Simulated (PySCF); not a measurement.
What mPW1PW91 and PBE0 cost for C5H10SSi

C5H10SSi (SMILES CC(=S)C1C[SiH2]C1) has 17 atoms, and is taken here as neutral and with spin multiplicity 1. An NMR calculation at the PBE0/pcSseg-1 level (183 basis functions) took 23 s in PySCF, on 1 thread of an Arm Neoverse V2. Every run below took under a minute.

Neighbour distances include: C–S 1.63 Å, Si–C 1.89 to 1.90 Å, C–C 1.50 to 1.57 Å, Si–H 1.49 to 1.50 Å. NMR calculations, computed with PySCF 2.14.0 (with in-house routines). Settings: pcSseg-1 (183 functions); density fitting. Each run used 1 thread of an Arm Neoverse V2.

Method    Mean C shielding (ppm)  Mean H shielding (ppm)  HOMO–LUMO gap (eV)  Wall time  Notes
PBE0      100.2                   28.36                   4.54                23 s       continuum solvent, water
mPW1PW91  102.0                   28.55                   4.40                21 s

No ratio is drawn from the two times, since the runs differ in settings.

Each time is the wall time of a single run on a shared host, where other jobs can slow it. Results belong to these settings; their convergence is not shown here.
